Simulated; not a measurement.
# SnSiH6: results and run times by method

SnSiH6 has 8 atoms, and is taken here as neutral and with spin multiplicity 1. A geometry optimisation at the B3LYP-D4/def2-SVPD level (104 basis functions) needed 67 s, on 2 threads of an Arm Neoverse V2. Every run below took under five minutes.

Neighbour distances: Sn–H 1.80 to 1.81 Å, Si–H 1.45 to 1.49 Å. No bond of normal length joins SiH4 and SnH2, which come within 2.54 Å. Single points, computed with an electronic-structure code. Hardware for each run: 1 thread of an Intel Xeon at 2.5 GHz (Skylake/Cascade Lake).
- r²SCAN-D4 (def2-SVP, 74 functions; no search from other starts; core potential): 2.4 s; energy −507.28054 hartree
- HF (STO-3G, 42 functions): 1.1 s; energy −6252.28855 hartree

No cost ratio is given, since the runs differ in settings.

Neighbour distances at the start: Sn–H 1.79 to 1.80 Å, Si–H 1.45 to 1.49 Å. No bond of normal length joins SnH2 and SiH4, which come within 2.99 Å. Geometry optimisation, run with an electronic-structure code. Settings: def2-SVPD (104 functions); core potential. B3LYP-D4 took 67 s on 2 threads of an Arm Neoverse V2. Result: energy −507.35821 hartree, dipole 1.26 D.

The B3LYP-D4/def2-SVPD run was launched with `dft run input.yaml --threads 2 --pin off --max-ram 3072MiB --backend cpu --events-out ev --progress --plain --runs-dir out`.

Times are wall-clock times, each measured once on a shared host, where other jobs can slow it. The times of the program are those of a development build of December 2026. Unless noted, its times include a search for a lower state from other starts. Results belong to these settings; their convergence is not shown here.
